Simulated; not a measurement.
# Timings for W2: PBE, B2PLYP and more

W2 has 2 atoms, and is taken here as neutral and with spin multiplicity 5, which need not be its ground state. A run at the B2PLYP/def2-QZVPP level (162 basis functions) needed 23 s, on one NVIDIA H100 GPU and 2 threads of an AMD EPYC 7R13 (Zen 3).

Neighbour distances: W–W 2.28 Å. Single points, computed with an electronic-structure code. Settings: unrestricted; core potential.

| Method | Basis | Energy (hartree) | Correlation energy (hartree) | Wall time | Hardware | Notes |
| --- | --- | --- | --- | --- | --- | --- |
| BLYP | def2-SVP (64 functions) | −133.95991 | – | 16 s | 1 thread, AMD EPYC 7R13 (Zen 3) |  |
| PBE | def2-SVP (64 functions) | −134.05355 | – | 19 s | 1 thread, AMD EPYC 7R13 (Zen 3) |  |
| r²SCAN | def2-SVP (64 functions) | −134.02319 | – | 76 s | 1 thread, AMD EPYC 7R13 (Zen 3) |  |
| HF | def2-SVP (64 functions) | −132.58422 | – | 11 s | 1 thread, AMD EPYC 7R13 (Zen 3) |  |
| B3LYP | def2-SVP (64 functions) | −133.99844 | – | 16 s | 1 thread, AMD EPYC 7R13 (Zen 3) |  |
| PBE0 | def2-SVP (64 functions) | −133.92190 | – | 13 s | 1 thread, AMD EPYC 7R13 (Zen 3) |  |
| ωB97M-V | def2-SVP (64 functions) | −133.72595 | – | 57 s | 1 thread, AMD EPYC 7R13 (Zen 3) |  |
| B2PLYP | def2-SVP (64 functions) | −133.53582 | – | 53 s | 1 thread, AMD EPYC 7R13 (Zen 3) | 8 frozen orbitals |
| B2PLYP | def2-QZVPP (162 functions) | −133.58342 | – | 23 s | 1 × NVIDIA H100 + 2 threads, AMD EPYC 7R13 (Zen 3) | 8 frozen orbitals |
| RPA@PBE | def2-SVP (64 functions) | −133.01810 | −0.56026 | 20 s | 1 thread, AMD EPYC 7R13 (Zen 3) | 8 frozen orbitals |

No ratio to PBE/def2-SVP is drawn for the higher levels, because of different hardware or settings or searches for a lower state. ⟨S²⟩ of the unrestricted determinant reaches 8.19, against 6.00 for a pure spin state.

The B2PLYP/def2-QZVPP run was launched with `dft run in.yaml --threads 2 --pin off --events-out ev --progress --plain --max-ram 16896MiB --backend cuda --devices 0, --max-vram 18GiB`.

Each time is the wall time of a single run on a shared host, where other jobs can slow it. Other jobs may have used the GPU too. The times of the program are those of a development build of December 2026. Unless noted, its times include a search for a lower state from other starts. Results belong to these settings; their convergence is not shown here.
